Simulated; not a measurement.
# How long does CCSD(T) take for SiN2H4Cl?

SiN2H4Cl (SMILES [NH][SiH](N)Cl) has 8 atoms, and is taken here as neutral and with spin multiplicity 2. A run at the CCSD(T)/def2-TZVPP level (202 basis functions) finished in 3.1 min, on 4 threads of an Arm Neoverse V1. Every run below took under five minutes.

Neighbour distances: Si–Cl 2.07 Å, Si–N 1.70 to 1.74 Å, Si–H 1.47 Å, N–H 1.01 to 1.02 Å. Single points, computed with an electronic-structure code. Settings: unrestricted. Each one ran with 4 threads of an Arm Neoverse V1.

| Method | Basis | Energy (hartree) | Correlation energy (hartree) | Dipole (D) | Wall time | Notes |
| --- | --- | --- | --- | --- | --- | --- |
| LDA | def2-TZVPP (202 functions) | −858.15046 | – | – | 1.9 s |  |
| revPBE-D4 | def2-TZVPP (202 functions) | −861.55414 | – | – | 3.2 s |  |
| B97M-V | def2-TZVPP (202 functions) | −861.50748 | – | – | 11 s |  |
| r²SCAN-D4 | def2-TZVPP (202 functions) | −861.60688 | – | 2.90 | 7.0 s | also forces |
| HSE06-D4 | def2-TZVPP (202 functions) | −861.30226 | – | – | 5.5 s |  |
| PBE0-D4 | def2-TZVPP (202 functions) | −861.32252 | – | – | 4.6 s |  |
| ωB97X-V | def2-TZVPP (202 functions) | −861.56664 | – | – | 14 s |  |
| PBE-QIDH | def2-TZVPP (202 functions) | −861.13402 | – | – | 6.5 s | 12 frozen orbitals |
| MP2 | def2-QZVPP (374 functions) | −860.58244 | −0.74844 | – | 29 s | 12 frozen orbitals |
| RPA@PBE | def2-TZVPP (202 functions) | −860.91047 | −1.16431 | – | 6.5 s | 12 frozen orbitals |
| CCSD(T) | def2-TZVPP (202 functions) | −860.57061 | −0.76432 | – | 3.1 min | 12 frozen orbitals |

No ratio to LDA/def2-TZVPP is drawn for the higher levels, because of different settings or searches for a lower state.

The CCSD(T)/def2-TZVPP run was launched with `dft run in.yaml --threads 4 --pin off --events-out ev --progress --plain --max-ram 10444MiB`.

Times are wall-clock times, each measured once on a shared host, where other jobs can slow it. The times of the program are those of a development build of December 2026. Unless noted, its times include a search for a lower state from other starts. The results hold for the settings shown, and need not be converged.
